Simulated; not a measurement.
The cost of calculations on C2H3NOS2

C2H3NOS2 (SMILES NC(=S)C(=O)S) has 9 atoms, and is taken here as neutral and with spin multiplicity 1. A run at the CCSD(T)/def2-TZVPP level (250 basis functions) finished in 2.8 min, on 4 threads of an Arm Neoverse V1. Every run below took under five minutes.

Neighbour distances include: C–S 1.63 to 1.76 Å, C–O 1.20 Å, C–N 1.33 Å, C–C 1.52 Å. Single points, computed with an electronic-structure code. Hardware for each run: 4 threads of an Arm Neoverse V1.

Method      Basis                        Energy (hartree)  Correlation energy (hartree)  HOMO–LUMO gap (eV)  Dipole (D)  Wall time  Notes
LDA         def2-TZVPP (250 functions)   −1000.09815       –                             2.01                –           1.4 s
BLYP-D4     def2-TZVPP (250 functions)   −1004.47100       –                             2.07                –           2.3 s
B97M-V      def2-TZVPP (250 functions)   −1004.26727       –                             2.49                –           10 s
r²SCAN-D4   def2-TZVPP (250 functions)   −1004.34087       –                             2.34                2.32        6.0 s      also forces
HF          aug-pcseg-2 (353 functions)  −1001.94911       –                             –                   2.20        2.0 min    unrestricted; also forces
HSE06-D4    def2-TZVPP (250 functions)   −1003.97016       –                             3.31                –           3.8 s
PBE0-D4     def2-TZVPP (250 functions)   −1003.99504       –                             4.08                –           3.5 s
r²SCANh-D4  def2-TZVPP (250 functions)   −1004.32116       –                             3.10                –           6.0 s
B2PLYP      def2-TZVPP (250 functions)   −1004.08841       –                             –                   –           6.5 s      14 frozen orbitals
MP2         def2-QZVPP (458 functions)   −1003.17323       −1.18336                      –                   –           28 s       14 frozen orbitals
RPA@PBE     def2-TZVPP (250 functions)   −1003.61619       −1.73807                      –                   –           6.0 s      14 frozen orbitals
CCSD(T)     def2-TZVPP (250 functions)   −1003.14501       −1.18642                      –                   –           2.8 min    14 frozen orbitals

On like hardware and at like settings, B2PLYP/def2-TZVPP took about 4.7 times as long as LDA/def2-TZVPP, RPA@PBE/def2-TZVPP about 4.3 times and CCSD(T)/def2-TZVPP about 120 times. No ratio to LDA/def2-TZVPP is drawn for r²SCAN-D4/def2-TZVPP or MP2/def2-QZVPP, since the runs differ in settings.

The CCSD(T)/def2-TZVPP run was launched with:
    dft run in.yaml --threads 4 --pin off --events-out ev --progress --plain --max-ram 10444MiB

Times are wall-clock times, each measured once on a shared host, where other jobs can slow it. The program was a development build of December 2026, and later builds may differ in speed. Unless noted, its times include a search for a lower state from other starts. The results hold for the settings shown, and need not be converged.
